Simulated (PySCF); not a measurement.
How long does PBE0 take for C3H11FSi2?

C3H11FSi2 (SMILES FCC([SiH3])C[SiH3]) has 17 atoms, and is taken here as neutral and with spin multiplicity 1. An NMR calculation at the PBE0/pcSseg-1 level (171 basis functions) finished in 22 s in PySCF, on 1 thread of an Intel Xeon 6975P-C (Granite Rapids). Every run below took under a minute.

Neighbour distances include: Si–C 1.91 Å, C–F 1.38 Å, C–C 1.51 to 1.53 Å, Si–H 1.46 to 1.47 Å. NMR calculations, run with PySCF 2.14.0 (with in-house routines). Settings: pcSseg-1 (171 functions); density fitting. Each run used 1 thread of an Intel Xeon 6975P-C (Granite Rapids).

Method    Mean C shielding (ppm)  Mean H shielding (ppm)  HOMO–LUMO gap (eV)  Wall time  Notes
OLYP      138.7                   28.47                   6.61                24 s
PBE0      143.7                   28.47                   8.56                22 s       also field gradients and fields on a grid
mPW1PW91  143.1                   28.55                   8.63                16 s

With matching settings and hardware, mPW1PW91 took about 0.68 times as long as OLYP. A ratio under one can come from fewer iterations or a quieter host. No ratio to OLYP is drawn for PBE0, since the runs differ in settings.

Each time is the wall time of a single run on a host shared with other jobs, which makes it rough. Results belong to these settings; their convergence is not shown here.
